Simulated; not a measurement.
# What PBE and CCSD(T) cost for InH2SO

InH2SO has 5 atoms, and is taken here with a charge of −1 and with spin multiplicity 1. A run at the CCSD(T)/def2-TZVPPD level (181 basis functions) needed 86 s, on 2 threads of an Arm Neoverse V1.

Neighbour distances: In–S 2.70 Å, S–O 1.53 Å, In–H 1.86 Å, S–H 1.38 Å. Single points, computed with an electronic-structure code. Settings: def2-TZVPPD (181 functions); core potential. Hardware for each run: 2 threads of an Arm Neoverse V1.

| Method | Energy (hartree) | Correlation energy (hartree) | HOMO–LUMO gap (eV) | Wall time | Notes |
| --- | --- | --- | --- | --- | --- |
| PBE-D4 | −664.58415 | – | – | 2.9 s |  |
| r²SCAN-D4 | −664.82698 | – | – | 5.5 s |  |
| B3LYP-D4 | −664.91878 | – | – | 3.6 s |  |
| PBE0-D4 | −664.60067 | – | 3.01 | 3.5 s |  |
| ωB97M-V | −664.71454 | – | – | 13 s |  |
| CCSD(T) | −663.56430 | −0.76905 | – | 86 s | 10 frozen orbitals |

On like hardware and at like settings, r²SCAN-D4 took about 1.9 times as long as PBE-D4, ωB97M-V about 4.4 times and CCSD(T) about 30 times.

The CCSD(T) run was launched with `dft run in.yaml --threads 2 --pin off --events-out ev --progress --plain --max-ram 4352MiB`.

Times are wall-clock times, each measured once on a shared host, where other jobs can slow it. The times of the program are those of a development build of December 2026. Unless noted, its times include a search for a lower state from other starts. The results hold for the settings shown, and need not be converged.
